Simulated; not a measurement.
The cost of calculations on Ga10P11H28

Ga10P11H28 has 49 atoms, and is taken here with a charge of +1 and with spin multiplicity 1. A run at the RPA@PBE/def2-SVP level (658 basis functions) took 14 s, on one NVIDIA H100 GPU and 4 threads of an AMD EPYC 7R13 (Zen 3), building on an earlier run.

Neighbour distances: Ga–P 2.34 to 2.49 Å, Ga–H 1.56 to 1.59 Å, P–H 1.43 Å. Single points, run with an electronic-structure code. Settings: no search from other starts. Each run used one NVIDIA H100 GPU and 4 threads of an AMD EPYC 7R13 (Zen 3).

Method     Basis                     Energy (hartree)  Correlation energy (hartree)  HOMO–LUMO gap (eV)  Wall time  Notes
PBE-D4     def2-SVP (658 functions)  −23012.35256      –                             3.74                3.9 s      density fitting; started from an earlier run
r²SCAN-D4  def2-SVP (658 functions)  −23016.67068      –                             4.11                6.5 s      density fitting; started from an earlier run; also forces
HF         6-31G (469 functions)     −22993.29270      –                             10.81               3.0 s      density fitting
B3LYP-D4   6-31G (469 functions)     −23017.54762      –                             5.31                4.4 s      density fitting
PBE0-D4    def2-SVP (658 functions)  −23013.13250      –                             5.45                8.6 s      density fitting; started from an earlier run; also forces
MP2        def2-SVP (658 functions)  −22997.09980      −3.57841                      –                   10 s       145 frozen orbitals; started from an earlier run
RPA@PBE    def2-SVP (658 functions)  −22998.81286      −5.67011                      –                   14 s       145 frozen orbitals; started from an earlier run

No ratio to PBE-D4/def2-SVP is drawn for the higher levels, since the runs differ in settings.

The RPA@PBE/def2-SVP run was launched with:
    dft run in.yaml --threads 4 --pin off --events-out ev --progress --plain --max-ram 46080MiB --backend cuda --devices 0, --max-vram 37GiB

Times are wall-clock times, each measured once on a shared host, where other jobs can slow it. Other jobs may have used the GPU too. The program was a development build of December 2026, and later builds may differ in speed. The results hold for the settings shown, and need not be converged.
